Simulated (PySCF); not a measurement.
# Timings for C4H6F2O2: BLYP, PBE0 and more

C4H6F2O2 (SMILES FC1CC(F)OCO1) has 14 atoms, and is taken here as neutral and with spin multiplicity 1. An NMR calculation at the PBE0/pcSseg-1 level (166 basis functions) finished in 16 s in PySCF, on 1 thread of an AMD EPYC 9R14 (Zen 4). Every run below took under a minute.

Neighbour distances: C–F 1.38 Å, C–O 1.38 to 1.41 Å, C–C 1.53 Å, C–H 1.09 to 1.10 Å. NMR calculations, computed with PySCF 2.14.0 (with in-house routines). Settings: density fitting. Each one ran with 1 thread of an AMD EPYC 9R14 (Zen 4).
- BLYP (6-31G*, 124 functions): 17 s; mean C shielding 107.1 ppm, mean H shielding 27.95 ppm, HOMO–LUMO gap 7.80 eV
- OLYP (pcSseg-1, 166 functions; also field gradients): 26 s; mean C shielding 97.8 ppm, mean H shielding 27.11 ppm, HOMO–LUMO gap 6.99 eV
- PBE0 (pcSseg-1, 166 functions; also field gradients): 16 s; mean C shielding 102.4 ppm, mean H shielding 27.19 ppm, HOMO–LUMO gap 9.69 eV

No ratio to BLYP/6-31G* is drawn for PBE0/pcSseg-1, since the runs differ in settings.

Times are wall-clock times, each measured once on a shared host, where other jobs can slow it. The results hold for the settings shown, and need not be converged.
